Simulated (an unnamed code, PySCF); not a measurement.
# Timings for C7H9P: r²SCAN, CCSD(T) and more

C7H9P (SMILES Cc1cpcc(C)c1) has 17 atoms, and is taken here as neutral and with spin multiplicity 1. A run at the CCSD(T)/def2-SVP level (161 basis functions) took 49 s in the unnamed code, on 4 threads of an Arm Neoverse V1.

Neighbour distances: C–P 1.75 Å, C–C 1.41 to 1.51 Å, C–H 1.10 to 1.11 Å. Single points, run with the unnamed code. Each one ran with 4 threads of an Arm Neoverse V1.
- MP2 (def2-TZVPP, 385 functions; 12 frozen orbitals): 15 s; energy −612.43933 hartree, correlation energy −1.29285 hartree
- CCSD(T) (def2-SVP, 161 functions; 12 frozen orbitals): 49 s; energy −611.91087 hartree, correlation energy −1.17311 hartree

No cost ratio is given, since the runs differ in settings.

Another geometry was used too. Neighbour distances: C–P 1.73 Å, C–C 1.38 to 1.50 Å, C–H 1.08 to 1.09 Å. TDDFT calculation with polarisability and fields on a grid, computed with PySCF 2.14.0 (with in-house routines). Settings: def2-SVPD (236 functions); density fitting; PBE0 (6 singlets and 2 triplets). Result: lowest singlet excitation 4.74 eV, HOMO–LUMO gap 5.53 eV.

Neighbour distances: C–P 1.73 Å, C–C 1.38 to 1.50 Å, C–H 1.08 to 1.09 Å. Single point, run with the unnamed code. Settings: def2-SVP (161 functions); no search from other starts. r²SCAN-D4 took 2.9 s on 4 threads of an Arm Neoverse V1. Result: energy −613.01950 hartree.

The CCSD(T)/def2-SVP run was launched with `dft run input.yaml --threads 4 --pin off --max-ram 7830MiB --events-out events.jsonl --progress --plain --runs-dir runs`.

Each time is the wall time of a single run on a shared host, where other jobs can slow it. The unnamed code was a development build of December 2026, and later builds may differ in speed. Unless noted, its times include a search for a lower state from other starts. Results belong to these settings; their convergence is not shown here.
